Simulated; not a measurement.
# The cost of calculations on BSi4

BSi4 has 5 atoms, and is taken here with a charge of +1 and with spin multiplicity 1. A run at the CCSD(T)/def2-TZVPP level (199 basis functions) took 25 s, on 4 threads of an Arm Neoverse V1, building on an earlier run.

Neighbour distances: Si–Si 2.36 to 2.52 Å, B–Si 1.92 to 2.02 Å. Single points, run with an electronic-structure code. Settings: no search from other starts. Each run used 4 threads of an Arm Neoverse V1.

| Method | Basis | Energy (hartree) | Correlation energy (hartree) | HOMO–LUMO gap (eV) | Wall time | Notes |
| --- | --- | --- | --- | --- | --- | --- |
| PBE-D4 | def2-TZVP (179 functions) | −1181.86907 | – | 0.97 | 2.1 s | started from an earlier run; also forces |
| r²SCAN-D4 | def2-TZVP (179 functions) | −1182.34144 | – | 1.13 | 4.2 s | started from an earlier run |
| HF | STO-3G (41 functions) | −1166.43514 | – | 8.38 | 0.15 s |  |
| HSE06-D4 | def2-TZVP (179 functions) | −1181.92779 | – | 1.79 | 2.6 s | started from an earlier run |
| PBE0-D4 | def2-TZVP (179 functions) | −1181.95360 | – | 2.53 | 3.4 s | started from an earlier run |
| ωB97X-V | def2-TZVP (179 functions) | −1182.23535 | – | 6.43 | 7.0 s | started from an earlier run |
| MP2 | def2-TZVP (179 functions) | −1180.53094 | −0.49701 | – | 2.1 s | 21 frozen orbitals; started from an earlier run |
| CCSD(T) | def2-TZVPP (199 functions) | −1180.60569 | −0.57153 | – | 25 s | 21 frozen orbitals; started from an earlier run |

No ratio to PBE-D4/def2-TZVP is drawn for the higher levels, since the runs differ in settings.

The CCSD(T)/def2-TZVPP run was launched with `dft run in.yaml --threads 4 --pin off --events-out ev --progress --plain --max-ram 4787MiB`.

Times are wall-clock times, each measured once on a host shared with other jobs, which makes it rough. The program was a development build of December 2026, and later builds may differ in speed. The results hold for the settings shown, and need not be converged.
